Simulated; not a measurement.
# Timings for K2TeBr6: PBE, PBE0 and more

The system is a crystal of composition K2TeBr6. A run at the PBE0 level (18 atoms, 4×4×2 k mesh) finished in 4.5 min, on 6 threads of an Intel Xeon Platinum 8488C (Sapphire Rapids). Every run below took under five minutes.

Starting cell: 18 atoms, space group P4/mnc, edges of 7.572, 7.572 and 10.800 Å, angles of 90°, 34.40 Å³ per atom. Relaxations of cell and atoms, run with an electronic-structure code. Settings: no spin polarisation.

| Method | Basis | k mesh | Relaxed volume (Å³/atom) | Gap (eV) | Wall time | Hardware |
| --- | --- | --- | --- | --- | --- | --- |
| PBE | PAW, 420 eV | 2×2×2 | 37.25 | 2.27 | 2.8 min | 1 thread, Arm Neoverse V1 |
| r²SCAN | PAW (an earlier set), 500 eV | 4×4×4 | 34.43 | 2.38 | 2.9 min | 6 threads, Intel Xeon Platinum 8488C (Sapphire Rapids) |

No ratio is drawn from the two times, since the runs differ in hardware and settings.

Another cell: 18 atoms, space group P4/mnc, edges of 7.461, 7.461 and 11.134 Å, angles of 90°, 34.43 Å³ per atom. Single point with forces, stress, DOS, Bader charges, populations and fields on a grid, run with an electronic-structure code. Settings: plane waves to 420 eV with PAW (an earlier set); a 4×4×2 k mesh; no spin polarisation. PBE0 took 4.5 min on 6 threads of an Intel Xeon Platinum 8488C (Sapphire Rapids). Result: gap 3.43 eV, pressure −0.1 GPa, largest force 0.193 eV/Å.

The PBE0 run was launched with `dft run input.yaml --threads 6 --pin off --max-ram 14336MiB --backend cpu --events-out ev --progress --plain --runs-dir out`.

Each time is the wall time of a single run on a shared host, where other jobs can slow it. The program was a development build of December 2026, and later builds may differ in speed. Gaps are read on the k mesh, which can miss the band edges. The results hold for the settings shown, and need not be converged.
